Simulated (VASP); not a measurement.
CuCdF3: results and run times by method

The system is a crystal of composition CuCdF3. A run at the HSE06 level (5 atoms, 3×3×3 k mesh) took 31 min in VASP, with 1 MPI rank on an Intel Xeon.

Cell: 5 atoms, space group Pm-3m, edges of 3.924 Å, angles of 90°, 12.08 Å³ per atom. Single point with populations, run with VASP 6.6.1. Settings: plane waves to 520 eV with PAW (Cd, Cu, F); a 3×3×3 k mesh; spin-polarised. HSE06 took 31 min with 1 MPI rank on an Intel Xeon. Result: no gap, pressure 11.3 GPa, net moment 0.52 μB.

The time of HSE06 includes a first step with PBE, which took 29 s.

Another cell: 10 atoms, space group Pm-3m, edges of 5.560 Å, angles of 60°, 12.15 Å³ per atom. Single point with populations and fields on a grid, computed with VASP 6.6.1. Settings: plane waves to 660 eV with PAW (Cd, Cu, F); a 5×5×5 k mesh; spin-polarised. r²SCAN took 19 min with 1 MPI rank on an AMD EPYC (Zen 5). Result: no gap, pressure 7.1 GPa, net moment 1.66 μB.

The time of r²SCAN includes a first step with PBE, which took 3.8 min.

Each step of the HSE06 run was launched with:
    mpirun -np 1 vasp_std > vasp.out

Times are wall-clock times, each measured once on a host shared with other jobs, which makes it rough. The 3×3×3 mesh is coarse, and a denser one would cost more. Results belong to these settings; their convergence is not shown here.
